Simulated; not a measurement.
# Timings for C3H5FSe: LDA, CCSD(T) and more

C3H5FSe (SMILES C=C(F)[Se]C) has 10 atoms, and is taken here as neutral and with spin multiplicity 1. A run at the CCSD(T)/def2-TZVPP level (242 basis functions) took 4.0 min, on 4 threads of an Arm Neoverse V2.

Neighbour distances: C–Se 1.89 to 1.95 Å, C–F 1.34 Å, C–C 1.32 Å, C–H 1.08 to 1.09 Å. Single points, run with an electronic-structure code. Each one ran with 4 threads of an Arm Neoverse V2.

| Method | Basis | Energy (hartree) | Correlation energy (hartree) | HOMO–LUMO gap (eV) | Dipole (D) | Wall time | Notes |
| --- | --- | --- | --- | --- | --- | --- | --- |
| LDA | def2-TZVPP (242 functions) | −2613.62714 | – | 4.05 | – | 1.2 s |  |
| revPBE-D4 | def2-TZVPP (242 functions) | −2618.53951 | – | 4.15 | – | 2.0 s |  |
| B97M-V | def2-TZVPP (242 functions) | −2618.30900 | – | 4.66 | – | 9.5 s |  |
| r²SCAN-D4 | def2-TZVPP (242 functions) | −2618.65791 | – | 4.55 | 1.14 | 5.5 s | also forces |
| HSE06-D4 | def2-TZVPP (242 functions) | −2618.25422 | – | 5.39 | – | 3.5 s |  |
| PBE0-D4 | def2-TZVPP (242 functions) | −2618.26246 | – | 6.17 | – | 3.2 s |  |
| r²SCAN0-D4 | def2-TZVPP (242 functions) | −2618.62265 | – | 6.44 | – | 5.5 s |  |
| B2PLYP | def2-TZVPP (242 functions) | −2618.23911 | – | – | – | 6.0 s | 13 frozen orbitals |
| MP2 | def2-QZVPP (467 functions) | −2617.28128 | −1.37725 | – | – | 26 s | 13 frozen orbitals |
| RPA@PBE | def2-TZVPP (242 functions) | −2617.38369 | −1.60018 | – | – | 6.0 s | 13 frozen orbitals |
| CCSD(T) | def2-TZVPP (242 functions) | −2616.93670 | −1.08966 | – | – | 4.0 min | 13 frozen orbitals |

With matching settings and hardware, B2PLYP/def2-TZVPP took about 4.8 times as long as LDA/def2-TZVPP, RPA@PBE/def2-TZVPP about 4.8 times and CCSD(T)/def2-TZVPP about 190 times. No ratio to LDA/def2-TZVPP is drawn for r²SCAN-D4/def2-TZVPP or MP2/def2-QZVPP, since the runs differ in settings.

The CCSD(T)/def2-TZVPP run was launched with `dft run in.yaml --threads 4 --pin off --events-out ev --progress --plain --max-ram 10444MiB`.

Times are wall-clock times, each measured once on a shared host, where other jobs can slow it. The times of the program are those of a development build of December 2026. Unless noted, its times include a search for a lower state from other starts. The results hold for the settings shown, and need not be converged.
